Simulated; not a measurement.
Timings for C3H5FO: PBE, CCSD(T) and more

C3H5FO (SMILES COC=CF) has 10 atoms, and is taken here as neutral and with spin multiplicity 1. A run at the CCSD(T)/def2-TZVPP level (225 basis functions) took 82 s, on 4 threads of an Arm Neoverse V2. Every run below took under five minutes.

Neighbour distances: C–F 1.35 Å, C–O 1.35 to 1.41 Å, C–C 1.33 Å, C–H 1.08 to 1.10 Å. Single points, computed with an electronic-structure code. Each run used 4 threads of an Arm Neoverse V2.

Method     Basis                       Energy (hartree)  Correlation energy (hartree)  HOMO–LUMO gap (eV)  Dipole (D)  Wall time  Notes
PBE-D4     def2-TZVPP (225 functions)  −292.14084        –                             5.20                1.96        1.6 s      also forces
r²SCAN-D4  def2-TZVPP (225 functions)  −292.31466        –                             5.66                2.03        2.8 s      also forces
PBE0-D4    def2-TZVPP (225 functions)  −292.14956        –                             7.51                –           1.6 s
ωB97M-V    def2-TZVPP (225 functions)  −292.36005        –                             11.70               2.03        6.5 s      also forces
ωB97X-V    def2-TZVPP (225 functions)  −292.36940        –                             12.12               –           4.4 s
B2PLYP     def2-TZVPP (225 functions)  −292.25418        –                             –                   –           3.1 s      5 frozen orbitals
MP2        def2-QZVPP (435 functions)  −291.94740        −1.05051                      –                   –           13 s       5 frozen orbitals
CCSD(T)    def2-TZVPP (225 functions)  −291.92634        −1.04277                      –                   –           82 s       5 frozen orbitals

On like hardware and at like settings, r²SCAN-D4/def2-TZVPP took about 1.8 times as long as PBE-D4/def2-TZVPP, and ωB97M-V/def2-TZVPP about 4.1 times. No ratio to PBE-D4/def2-TZVPP is drawn for the other higher levels, since the runs differ in settings.

The CCSD(T)/def2-TZVPP run was launched with:
    dft run in.yaml --threads 4 --pin off --events-out ev --progress --plain --max-ram 10444MiB

Times are wall-clock times, each measured once on a shared host, where other jobs can slow it. The times of the program are those of a development build of December 2026. Unless noted, its times include a search for a lower state from other starts. Results belong to these settings; their convergence is not shown here.
